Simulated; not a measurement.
# How long does CCSD(T) take for CH4ISi?

CH4ISi (SMILES C[SiH]I) has 7 atoms, and is taken here as neutral and with spin multiplicity 2. A run at the CCSD(T)/def2-SVP level (78 basis functions) needed 52 s, on 1 thread of an Arm Neoverse V2. Every run below took under five minutes.

Neighbour distances: Si–I 2.45 Å, Si–C 1.87 Å, Si–H 1.49 Å, C–H 1.09 Å. Single points, computed with an electronic-structure code. Settings: def2-SVP (78 functions); unrestricted; core potential. Hardware for each run: 1 thread of an Arm Neoverse V2.

| Method | Energy (hartree) | Correlation energy (hartree) | Wall time | Notes |
| --- | --- | --- | --- | --- |
| PBE | −627.35893 | – | 8.4 s |  |
| SVWN5 | −625.61969 | – | 4.8 s |  |
| r²SCAN | −627.64884 | – | 21 s |  |
| HF | −625.67301 | – | 2.8 s |  |
| B3LYP | −627.69803 | – | 12 s |  |
| r²SCAN0 | −627.61904 | – | 28 s |  |
| ωB97M-V | −627.50719 | – | 1.8 min |  |
| B2PLYP | −627.11921 | – | 13 s | 10 frozen orbitals |
| MP2 | −626.01790 | −0.34489 | 3.3 s | 10 frozen orbitals |
| RPA@PBE | −626.24375 | −0.59856 | 14 s | 10 frozen orbitals |
| CCSD(T) | −626.06574 | −0.39273 | 52 s | 10 frozen orbitals |

No ratio to PBE is drawn for the higher levels, because of different settings or searches for a lower state. MP2 gives 88 % of the correlation energy of CCSD(T).

Neighbour distances at the start: Si–I 2.48 Å, Si–C 1.89 Å, Si–H 1.51 Å, C–H 1.11 Å. Geometry optimisations, computed with an electronic-structure code. Settings: def2-TZVP (142 functions); unrestricted; core potential.

| Method | Energy (hartree) | Dipole (D) | Wall time | Hardware |
| --- | --- | --- | --- | --- |
| r²SCAN-D4 | −627.80660 | 1.85 | 91 s | 1 thread, Arm Neoverse V1 |
| PBE0-D4 | −627.58620 | 1.83 | 17 s | 4 threads, Arm Neoverse V1 |

No ratio is drawn from the two times, since the runs differ in hardware and settings.

The CCSD(T)/def2-SVP run was launched with `dft run molecule.yaml --threads 1 --pin off --max-ram 2610MiB --events-out events.jsonl --progress --plain --runs-dir runs`.

Times are wall-clock times, each measured once on a shared host, where other jobs can slow it. The times of the program are those of a development build of December 2026. Unless noted, its times include a search for a lower state from other starts. The results hold for the settings shown, and need not be converged.
